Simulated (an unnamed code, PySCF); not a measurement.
# CHSe: results and run times by method

CHSe has 3 atoms, and is taken here with a charge of +1 and with spin multiplicity 1. A run at the full CI/STO-3G level (24 basis functions) finished in 1.6 s in the unnamed code, on 1 thread of an Arm Neoverse V2.

Neighbour distances: C–Se 1.70 Å, C–H 1.08 Å. Single points, run with the unnamed code. Settings: STO-3G (24 functions). Each one ran with 1 thread of an Arm Neoverse V2.

| Method | Energy (hartree) | Correlation energy (hartree) | Wall time | Notes |
| --- | --- | --- | --- | --- |
| PBE | −2412.28860 | – | 0.78 s |  |
| SVWN5 | −2408.76424 | – | 0.54 s |  |
| r²SCAN | −2412.81330 | – | 2.0 s |  |
| HF | −2411.16945 | – | 0.12 s |  |
| B3LYP | −2412.73456 | – | 0.80 s |  |
| HSE06 | −2412.48154 | – | 0.92 s |  |
| ωB97M-V | −2412.83347 | – | 9.9 s |  |
| B2PLYP | −2412.39539 | – | 1.1 s | 10 frozen orbitals |
| MP2 | −2411.33840 | −0.16895 | 0.22 s | 10 frozen orbitals |
| RPA@PBE | −2411.39121 | −0.23360 | 1.0 s | 10 frozen orbitals |
| CCSD(T) | −2411.34883 | −0.17938 | 0.24 s | 10 frozen orbitals |
| CCSDT | −2411.34886 | −0.17941 | 0.46 s | 10 frozen orbitals |
| CCSDT(Q) | −2411.35109 | −0.18164 | 0.66 s | 10 frozen orbitals |
| CCSDTQ | −2411.35065 | −0.18120 | 18 s | 10 frozen orbitals |
| full CI | −2411.35105 | – | 1.6 s | 10 frozen orbitals |

On like hardware and at like settings, ωB97M-V took about 5.0 times as long as r²SCAN, B2PLYP about 0.56 times and RPA@PBE about 0.52 times. A ratio under one can come from fewer iterations or a quieter host. No ratio to r²SCAN is drawn for the other higher levels, because of different settings, searches for a lower state or a very short run. CCSDTQ lies 1.82 millihartree below CCSD(T).

The geometry is the same as above. Single points, run with PySCF 2.14.0. Settings: STO-3G (24 functions). Each one ran with 1 thread of an Arm Neoverse V1.

| Method | Energy (hartree) | Correlation energy (hartree) | HOMO–LUMO gap (eV) | Notes |
| --- | --- | --- | --- | --- |
| PBE | −2412.28860 | – | 3.71 |  |
| r²SCAN | −2412.81332 | – | 3.98 |  |
| PBE0 | −2412.48374 | – | 5.74 |  |
| B2PLYP | −2412.39539 | – | – | 10 frozen orbitals |
| MP2 | −2411.33840 | −0.16895 | – | 10 frozen orbitals |
| CISD | −2411.32645 | −0.15700 | – | 10 frozen orbitals |
| CCSD(T) | −2411.34883 | −0.17938 | – | 10 frozen orbitals |
| CCSDT | −2411.34886 | −0.17941 | – | 10 frozen orbitals |

The full CI run was launched with `dft run job.yaml --threads 1 --pin off --max-ram 2610MiB --events-out events.jsonl --progress --plain --runs-dir runs`.

Times are wall-clock times, each measured once on a shared host, where other jobs can slow it. The times of the unnamed code are those of a development build of December 2026. Unless noted, its times include a search for a lower state from other starts. The results hold for the settings shown, and need not be converged.
